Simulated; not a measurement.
# C3H2FNSe at 3 levels of theory: results, times and hardware

C3H2FNSe (SMILES Fc1ncc[se]1) has 8 atoms, and is taken here as neutral and with spin multiplicity 1. A run at the CCSD(T)/def2-SVP level (112 basis functions) took 24 s, on 2 threads of an Intel Xeon at 2.7 GHz. Every run below took under a minute.

Neighbour distances include: C–Se 1.86 to 1.88 Å, C–F 1.31 Å, C–N 1.27 to 1.37 Å, C–C 1.36 Å. Single points, run with an electronic-structure code. Each one ran with 2 threads of an Intel Xeon at 2.7 GHz.

| Method | Basis | Energy (hartree) | Correlation energy (hartree) | Wall time | Notes |
| --- | --- | --- | --- | --- | --- |
| MP2 | def2-TZVPP (231 functions) | −2669.75203 | −1.18335 | 11 s | 14 frozen orbitals |
| CCSD(T) | def2-SVP (112 functions) | −2668.96495 | −1.01580 | 24 s | 14 frozen orbitals |

No ratio is drawn from the two times, since the runs differ in settings.

Another geometry was used too. Neighbour distances include: C–Se 1.86 to 1.89 Å, C–F 1.32 Å, C–N 1.27 to 1.36 Å, C–C 1.36 Å. Single point, computed with an electronic-structure code. Settings: def2-SVP (112 functions); no search from other starts. r²SCAN-D4 took 2.3 s on 2 threads of an Intel Xeon at 2.7 GHz. Result: energy −2671.00658 hartree.

The CCSD(T)/def2-SVP run was launched with `dft run input.yaml --threads 2 --pin off --max-ram 4350MiB --events-out events.jsonl --progress --plain --runs-dir runs`.

Times are wall-clock times, each measured once on a shared host, where other jobs can slow it. The program was a development build of December 2026, and later builds may differ in speed. Unless noted, its times include a search for a lower state from other starts. The results hold for the settings shown, and need not be converged.
